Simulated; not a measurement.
# C3H3BrF2O at 3 levels of theory: results, times and hardware

C3H3BrF2O (SMILES O=CCC(F)(F)Br) has 10 atoms, and is taken here as neutral and with spin multiplicity 1. A run at the CCSD(T)/def2-SVP level (131 basis functions) took 28 s, on 4 threads of an Arm Neoverse V2.

Neighbour distances include: C–Br 1.96 Å, C–F 1.33 to 1.34 Å, C–O 1.20 Å, C–C 1.51 Å. Single points, run with an electronic-structure code. Each run used 4 threads of an Arm Neoverse V2.
- MP2 (def2-TZVPP, 276 functions; 15 frozen orbitals): 6.6 s; energy −2963.13950 hartree, correlation energy −1.48372 hartree
- CCSD(T) (def2-SVP, 131 functions; 15 frozen orbitals): 28 s; energy −2962.10387 hartree, correlation energy −1.23865 hartree

No ratio is drawn from the two times, since the runs differ in settings.

Another geometry was used too. Neighbour distances include: C–Br 1.97 Å, C–F 1.34 Å, C–O 1.19 Å, C–C 1.51 to 1.52 Å. Single point, computed with an electronic-structure code. Settings: def2-SVP (131 functions); no search from other starts. r²SCAN-D4 took 1.9 s on 4 threads of an Arm Neoverse V2. Result: energy −2964.37240 hartree.

The CCSD(T)/def2-SVP run was launched with `dft run input.yaml --threads 4 --pin off --max-ram 7830MiB --events-out events.jsonl --progress --plain --runs-dir runs`.

Each time is the wall time of a single run on a host shared with other jobs, which makes it rough. The program was a development build of December 2026, and later builds may differ in speed. Unless noted, its times include a search for a lower state from other starts. Results belong to these settings; their convergence is not shown here.
